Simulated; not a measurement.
# Timings for InH4SO2Cl: BLYP and CAM-B3LYP

InH4SO2Cl has 9 atoms, and is taken here as neutral and with spin multiplicity 1. A geometry optimisation at the CAM-B3LYP/def2-SVP level (110 basis functions) took 22 s, on 4 threads of an Arm Neoverse V1. Every run below took under a minute.

Neighbour distances at the start include: In–S 2.45 Å, In–O 1.98 to 1.99 Å, Cl–H 1.34 Å, S–H 1.35 Å. No bond of normal length joins InH3SO2 and HCl, which come within 2.60 Å. Geometry optimisation, computed with an electronic-structure code. Settings: def2-SVP (110 functions); core potential. CAM-B3LYP took 22 s on 4 threads of an Arm Neoverse V1. Result: energy −1200.99563 hartree, dipole 1.97 D.

Neighbour distances at the start include: In–S 2.47 Å, In–O 2.03 to 2.04 Å, Cl–H 1.35 Å, S–H 1.37 Å. No bond of normal length joins InH3SO2 and HCl, which come within 2.59 Å. Geometry optimisation, run with an electronic-structure code. Settings: def2-SVP (110 functions); core potential. BLYP took 18 s on 2 threads of an Intel Xeon 6975P-C (Granite Rapids). Result: energy −1200.96618 hartree, dipole 1.49 D.

The CAM-B3LYP run was launched with `dft run input.yaml --threads 4 --pin off --max-ram 5120MiB --backend cpu --events-out ev --progress --plain --runs-dir out`.

Times are wall-clock times, each measured once on a host shared with other jobs, which makes it rough. The program was a development build of December 2026, and later builds may differ in speed. Unless noted, its times include a search for a lower state from other starts. The results hold for the settings shown, and need not be converged.
